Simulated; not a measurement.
Si2N3H7: results and run times by method

Si2N3H7 (SMILES N[SiH]=N[SiH2]N) has 12 atoms, and is taken here as neutral and with spin multiplicity 1. A run at the r²SCAN-D4/def2-SVP level (113 basis functions) took 5.7 s, on 2 threads of an Intel Xeon at 2.5 GHz (Skylake/Cascade Lake). Every run below took under ten seconds.

Neighbour distances: Si–N 1.61 to 1.73 Å, Si–H 1.46 to 1.47 Å, N–H 1.00 to 1.01 Å. Single points, run with an electronic-structure code. Hardware for each run: 2 threads of an Intel Xeon at 2.5 GHz (Skylake/Cascade Lake).

Method     Basis                     Energy (hartree)  Wall time  Notes
r²SCAN-D4  def2-SVP (113 functions)  −747.05781        5.7 s      no search from other starts
HF         STO-3G (40 functions)     −736.46552        1.6 s

No ratio is drawn from the two times, since the runs differ in settings.

The r²SCAN-D4/def2-SVP run was launched with:
    dft run input.yaml --threads 2 --pin off --max-ram 4350MiB --events-out events.jsonl --progress --plain --runs-dir runs

Each time is the wall time of a single run on a host shared with other jobs, which makes it rough. The program was a development build of December 2026, and later builds may differ in speed. Unless noted, its times include a search for a lower state from other starts. The results hold for the settings shown, and need not be converged.
